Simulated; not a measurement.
# How long does CCSD(T) take for B2H5O2?

B2H5O2 has 9 atoms, and is taken here with a charge of +1 and with spin multiplicity 1. A run at the CCSD(T)/def2-TZVPP level (194 basis functions) finished in 51 s, on 2 threads of an Arm Neoverse V2.

Neighbour distances: B–O 1.21 Å, B–B 1.69 Å, O–H 0.97 to 1.15 Å, B–H 1.19 Å. No bond of normal length joins B2H2O and H3O, which come within 1.23 Å. Single points, run with an electronic-structure code. Settings: def2-TZVPP (194 functions). Hardware for each run: 2 threads of an Arm Neoverse V2.
- PBE-D4: 1.4 s; energy −202.73609 hartree
- r²SCAN-D4: 2.7 s; energy −202.87141 hartree
- B3LYP-D4: 1.9 s; energy −203.00725 hartree
- PBE0-D4: 1.9 s; energy −202.74897 hartree, HOMO–LUMO gap 7.04 eV
- ωB97M-V: 6.0 s; energy −202.90607 hartree
- CCSD(T) (4 frozen orbitals): 51 s; energy −202.59092 hartree, correlation energy −0.72212 hartree

With matching settings and hardware, r²SCAN-D4 took about 1.9 times as long as PBE-D4, ωB97M-V about 4.3 times and CCSD(T) about 36 times.

The CCSD(T) run was launched with `dft run in.yaml --threads 2 --pin off --events-out ev --progress --plain --max-ram 4352MiB`.

Each time is the wall time of a single run on a shared host, where other jobs can slow it. The program was a development build of December 2026, and later builds may differ in speed. Unless noted, its times include a search for a lower state from other starts. The results hold for the settings shown, and need not be converged.
